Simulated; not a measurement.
# Ca3GeO at 3 levels of theory: results, times and hardware

The system is a crystal of composition Ca3GeO. A run at the HSE06 level (5 atoms, 4×4×4 k mesh) needed 20 s, on 4 threads of an Arm Neoverse V1. Every run below took under a minute.

Cell: 5 atoms, space group Pm-3m, edges of 4.705 Å, angles of 90°, 20.83 Å³ per atom. Single points with forces and stress, computed with an electronic-structure code. Settings: a 4×4×4 k mesh; no spin polarisation.

| Method | Basis | Gap (eV) | Pressure (GPa) | Wall time | Hardware |
| --- | --- | --- | --- | --- | --- |
| PBE | PAW, 420 eV | none | 1.1 | 0.86 s | 4 threads, Arm Neoverse V1 |
| r²SCAN | PAW, 500 eV | 0.24 | 0.0 | 3.0 s | 2 threads, Arm Neoverse V2 |
| HSE06 | PAW, 420 eV | 0.51 | 0.5 | 20 s | 4 threads, Arm Neoverse V1 |

No ratio to PBE is drawn for r²SCAN or HSE06, because of different hardware or settings or a very short run. HSE06 gives a gap of 0.51 eV where PBE gives none.

The HSE06 run was launched with `dft run input.yaml --threads 4 --pin off --max-ram 4608MiB --backend cpu --events-out ev --progress --plain --runs-dir out`.

Times are wall-clock times, each measured once on a host shared with other jobs, which makes it rough. The program was a development build of December 2026, and later builds may differ in speed. Gaps are read on the k mesh, which can miss the band edges. The results hold for the settings shown, and need not be converged.
